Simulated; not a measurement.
# Timings for Si2PH7S: HF and r²SCAN

Si2PH7S (SMILES [SiH3]PS[SiH3]) has 11 atoms, and is taken here as neutral and with spin multiplicity 1. A run at the r²SCAN-D4/def2-SVP level (107 basis functions) finished in 2.2 s, on 2 threads of an Arm Neoverse V2.

Neighbour distances include: P–S 2.10 Å, Si–S 2.16 Å, Si–P 2.25 Å, P–H 1.39 Å. Single points, computed with an electronic-structure code. Hardware for each run: 2 threads of an Arm Neoverse V2.

| Method | Basis | Energy (hartree) | HOMO–LUMO gap (eV) | Wall time | Notes |
| --- | --- | --- | --- | --- | --- |
| r²SCAN-D4 | def2-SVP (107 functions) | −1322.23536 | 5.00 | 2.2 s | no search from other starts |
| HF | STO-3G (43 functions) | −1305.40680 | – | 0.18 s |  |

No ratio is drawn from the two times, since the runs differ in settings.

The r²SCAN-D4/def2-SVP run was launched with `dft run input.yaml --threads 2 --pin off --max-ram 4350MiB --events-out events.jsonl --progress --plain --runs-dir runs`.

Times are wall-clock times, each measured once on a host shared with other jobs, which makes it rough. The program was a development build of December 2026, and later builds may differ in speed. Unless noted, its times include a search for a lower state from other starts. Results belong to these settings; their convergence is not shown here.
